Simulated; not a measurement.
# How long does CCSD(T) take for Si4H4?

Si4H4 (SMILES [Si]1[SiH]=[SiH][SiH2]1) has 8 atoms, and is taken here as neutral and with spin multiplicity 1. A run at the CCSD(T)/def2-SVP level (92 basis functions) took 9.6 s, on 1 thread of an Intel Xeon at 2.5 GHz (Skylake/Cascade Lake).

Neighbour distances: Si–Si 2.23 to 2.38 Å, Si–H 1.49 to 1.50 Å. Single points, run with an electronic-structure code. Each one ran with 1 thread of an Intel Xeon at 2.5 GHz (Skylake/Cascade Lake).
- PBE0 (def2-TZVPD, 208 functions; also forces): 25 s; energy −1159.85286 hartree, HOMO–LUMO gap 3.73 eV, dipole 0.97 D
- MP2 (def2-TZVPP, 224 functions; 20 frozen orbitals): 22 s; energy −1158.46112 hartree, correlation energy −0.47089 hartree
- CCSD(T) (def2-SVP, 92 functions; 20 frozen orbitals): 9.6 s; energy −1158.04203 hartree, correlation energy −0.45577 hartree

No ratio to PBE0/def2-TZVPD is drawn for MP2/def2-TZVPP or CCSD(T)/def2-SVP, since the runs differ in settings.

Another geometry was used too. Neighbour distances: Si–Si 2.23 to 2.37 Å, Si–H 1.47 to 1.48 Å. Single point, computed with an electronic-structure code. Settings: def2-SVP (92 functions); no search from other starts. r²SCAN-D4 took 4.5 s on 1 thread of an Intel Xeon at 2.5 GHz (Skylake/Cascade Lake). Result: energy −1159.81394 hartree, HOMO–LUMO gap 1.41 eV.

The CCSD(T)/def2-SVP run was launched with `dft run input.yaml --threads 1 --pin off --max-ram 2610MiB --events-out events.jsonl --progress --plain --runs-dir runs`.

Each time is the wall time of a single run on a host shared with other jobs, which makes it rough. The times of the program are those of a development build of December 2026. Unless noted, its times include a search for a lower state from other starts. Results belong to these settings; their convergence is not shown here.
